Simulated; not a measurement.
# WPt2 at 3 levels of theory: results, times and hardware

The system is a crystal of composition WPt2. A relaxation of cell and atoms at the r²SCAN level (3 atoms, 20×20×20 k mesh) needed 3.5 min, on 4 threads of an Arm Neoverse V2. Every run below took under ten minutes.

Starting cell: 3 atoms, space group Immm, edges of 4.806 Å, angles of 146.5°, 131.3° and 60.4°, 15.22 Å³ per atom. Relaxations of cell and atoms, run with an electronic-structure code. Settings: no spin polarisation.

| Method | Basis | k mesh | Relaxed volume (Å³/atom) | Gap (eV) | Wall time | Hardware | Notes |
| --- | --- | --- | --- | --- | --- | --- | --- |
| PBE | PAW, 420 eV | 18×18×18 | 15.47 | none | 9.1 min | 1 thread, Arm Neoverse N1 |  |
| PBEsol | PAW, 420 eV | 12×12×12 | 14.97 | none | 55 s | 2 threads, Arm Neoverse V2 | also fields on a grid |
| r²SCAN | PAW, 500 eV | 20×20×20 | 15.17 | none | 3.5 min | 4 threads, Arm Neoverse V2 | also fields on a grid |

No ratio to PBE is drawn for r²SCAN, since the runs differ in hardware and settings.

The r²SCAN run was launched with `dft run input.yaml --threads 4 --pin off --max-ram 8192MiB --backend cpu --events-out ev --progress --plain --runs-dir out`.

Each time is the wall time of a single run on a shared host, where other jobs can slow it. The program was a development build of December 2026, and later builds may differ in speed. Results belong to these settings; their convergence is not shown here.
